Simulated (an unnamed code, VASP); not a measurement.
# W16 at 2 levels of theory: results, times and hardware

The system is an interface cell of composition W16. A relaxation of the atoms and part of the cell at the r²SCAN+rVV10 level (16 atoms, 16×10×4 k mesh) finished in 12 min in the unnamed code, on 4 threads of an Intel Xeon Platinum 8488C (Sapphire Rapids).

Starting cell: 16 atoms, edges of 2.738, 4.471 and 20.867 Å, angles of 90°. Relaxation of the atoms and part of the cell, run with the unnamed code. Settings: plane waves to 500 eV with PAW (an earlier set); a 16×10×4 k mesh; no spin polarisation. r²SCAN+rVV10 took 12 min on 4 threads of an Intel Xeon Platinum 8488C (Sapphire Rapids). Result: no gap.

Another structure of this composition: 16 atoms, edges of 2.757, 4.502 and 21.281 Å, angles of 90°. Single point with forces, stress and fields on a grid, computed with VASP 6.6.1. Settings: plane waves to 400 eV with PAW (W_sv); a 12×8×3 k mesh; no spin polarisation; PBE with 1 MPI rank on an Intel Xeon (Emerald Rapids). Result: no gap, largest force 0.005 eV/Å.

The r²SCAN+rVV10 run was launched with `dft run input.yaml --threads 4 --pin off --max-ram 10240MiB --backend cpu --events-out ev --progress --plain --runs-dir out`.

Times are wall-clock times, each measured once on a host shared with other jobs, which makes it rough. The times of the unnamed code are those of a development build of December 2026. The results hold for the settings shown, and need not be converged.
